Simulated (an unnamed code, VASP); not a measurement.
# Timings for Ru3Al4: r²SCAN

The system is a crystal of composition Ru3Al4. A run at the r²SCAN level (7 atoms, 12×12×12 k mesh) finished in 1.7 min in the unnamed code, on 1 thread of an AMD EPYC 7R43 (Zen 3).

Starting cell: 7 atoms, space group R-3m, edges of 6.990 Å, angles of 34.5°, 13.99 Å³ per atom. Relaxation of cell and atoms, run with VASP 6.6.1. Settings: plane waves to 600 eV with PAW (Al, Ru_pv); a 5×5×5 k mesh; no spin polarisation; PBE. Result: relaxed volume 15.07 Å³/atom, no gap.

Another cell: 7 atoms, space group R-3m, edges of 7.209 Å, angles of 34.1°, 15.03 Å³ per atom. Single point with forces and stress, computed with the unnamed code. Settings: plane waves to 500 eV with PAW; a 12×12×12 k mesh; no spin polarisation. r²SCAN took 1.7 min on 1 thread of an AMD EPYC 7R43 (Zen 3). Result: no gap, pressure −3.6 GPa, largest force 0.141 eV/Å.

The r²SCAN run was launched with `dft run input.yaml --threads 1 --pin off --max-ram 2560MiB --backend cpu --events-out ev --progress --plain --runs-dir out`.

Each time is the wall time of a single run on a host shared with other jobs, which makes it rough. The times of the unnamed code are those of a development build of December 2026. Results belong to these settings; their convergence is not shown here.
